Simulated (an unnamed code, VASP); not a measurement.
# Cu2PbH4: results and run times by method

The system is a crystal of composition Cu2PbH4. A relaxation of cell and atoms at the r²SCAN+rVV10 level (7 atoms, 10×10×10 k mesh) took 1.8 min in the unnamed code, on 4 threads of an Arm Neoverse V1.

Starting cell: 7 atoms, space group Immm, edges of 7.120 Å, angles of 152.6°, 156.4° and 36.5°, 9.50 Å³ per atom. Relaxation of cell and atoms, run with the unnamed code. Settings: plane waves to 500 eV with PAW; a 10×10×10 k mesh; no spin polarisation. r²SCAN+rVV10 took 1.8 min on 4 threads of an Arm Neoverse V1. Result: relaxed volume 9.81 Å³/atom, no gap.

The cell is the same as at the start above. Single point with forces, stress and fields on a grid, computed with VASP 6.6.1. Settings: plane waves to 600 eV with PAW (Cu, H, Pb_d); an 8×8×8 k mesh; no spin polarisation; PBEsol. Result: no gap, pressure 0.0 GPa, largest force 0.024 eV/Å.

The r²SCAN+rVV10 run was launched with `dft run input.yaml --threads 4 --pin off --max-ram 4608MiB --backend cpu --events-out ev --progress --plain --runs-dir out`.

Times are wall-clock times, each measured once on a host shared with other jobs, which makes it rough. The unnamed code was a development build of December 2026, and later builds may differ in speed. The results hold for the settings shown, and need not be converged.
